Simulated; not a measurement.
# The cost of calculations on C4H8OS

C4H8OS (SMILES CC1COC1S) has 14 atoms, and is taken here as neutral and with spin multiplicity 1. A run at the CCSD(T)/def2-SVP level (128 basis functions) needed 29 s, on 2 threads of an Arm Neoverse V2.

Neighbour distances include: C–S 1.82 Å, C–O 1.43 to 1.44 Å, C–C 1.52 to 1.55 Å, S–H 1.35 Å. Single points, computed with an electronic-structure code. Each run used 2 threads of an Arm Neoverse V2.
- MP2 (def2-TZVPP, 309 functions; 10 frozen orbitals): 13 s; energy −629.67276 hartree, correlation energy −1.09187 hartree
- CCSD(T) (def2-SVP, 128 functions; 10 frozen orbitals): 29 s; energy −629.14611 hartree, correlation energy −0.96718 hartree

No ratio is drawn from the two times, since the runs differ in settings.

Another geometry was used too. Neighbour distances include: C–S 1.82 Å, C–O 1.41 to 1.43 Å, C–C 1.52 to 1.54 Å, S–H 1.33 Å. Single point, run with an electronic-structure code. Settings: def2-SVP (128 functions); no search from other starts. r²SCAN-D4 took 2.9 s on 2 threads of an Arm Neoverse V2. Result: energy −630.15679 hartree, HOMO–LUMO gap 6.10 eV.

The CCSD(T)/def2-SVP run was launched with `dft run input.yaml --threads 2 --pin off --max-ram 5220MiB --events-out events.jsonl --progress --plain --runs-dir runs`.

Each time is the wall time of a single run on a shared host, where other jobs can slow it. The program was a development build of December 2026, and later builds may differ in speed. Unless noted, its times include a search for a lower state from other starts. Results belong to these settings; their convergence is not shown here.
